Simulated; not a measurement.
# Timings for C3H3FO2Sn: HF and r²SCAN

C3H3FO2Sn (SMILES FC1C=C[O][Sn-]=[O+]1) has 10 atoms, and is taken here as neutral and with spin multiplicity 1. A run at the r²SCAN-D4/def2-SVP level (125 basis functions) needed 2.2 s, on 2 threads of an Intel Xeon 6975P-C (Granite Rapids). Every run below took under ten seconds.

Neighbour distances include: Sn–O 2.10 Å, C–F 1.43 Å, C–O 1.34 to 1.36 Å, C–C 1.33 to 1.50 Å. Single points, computed with an electronic-structure code. Hardware for each run: 2 threads of an Intel Xeon 6975P-C (Granite Rapids).
- r²SCAN-D4 (def2-SVP, 125 functions; no search from other starts; core potential): 2.2 s; energy −580.35819 hartree, HOMO–LUMO gap 2.28 eV
- HF (STO-3G, 60 functions): 0.67 s; energy −6322.96705 hartree

No cost ratio is given, since the runs differ in settings.

The r²SCAN-D4/def2-SVP run was launched with `dft run input.yaml --threads 2 --pin off --max-ram 5220MiB --events-out events.jsonl --progress --plain --runs-dir runs`.

Each time is the wall time of a single run on a shared host, where other jobs can slow it. The times of the program are those of a development build of December 2026. Unless noted, its times include a search for a lower state from other starts. Results belong to these settings; their convergence is not shown here.
